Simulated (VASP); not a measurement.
# What PBE and PBE0 cost for Rb2TaTe2

The system is a crystal of composition Rb2TaTe2. A run at the PBE0 level (10 atoms, 2×2×2 k mesh) took 20 min in VASP, with 1 MPI rank on an AMD EPYC (Zen 5).

Cell: 10 atoms, space group Ibam, edges of 6.731, 7.528 and 8.647 Å, angles of 64.2°, 112.9° and 90°, 35.57 Å³ per atom. Single points with forces and stress, run with VASP 6.6.1. Settings: no spin polarisation. Each one ran with 1 MPI rank on an AMD EPYC (Zen 5).
- PBE (plane waves to 500 eV with PAW (Rb_sv, Ta_pv, Te); 6×6×6 mesh): 14 min; no gap, pressure 4.9 GPa, largest force 1.442 eV/Å
- PBE0 (plane waves to 400 eV with PAW (Rb_sv, Ta_pv, Te); 2×2×2 mesh; PRECFOCK = Fast; also fields on a grid): 20 min; no gap, pressure 3.6 GPa, largest force 1.179 eV/Å

No cost ratio is given, since the runs differ in settings. The forces show that the atoms are well away from equilibrium. The time of PBE0 includes a first step with PBE, which took 74 s.

Each step of the PBE0 run was launched with `mpirun -np 1 vasp_std > vasp.out`.

Times are wall-clock times, each measured once on a host shared with other jobs, which makes it rough. The 2×2×2 mesh is coarse, and a denser one would cost more. The results hold for the settings shown, and need not be converged.
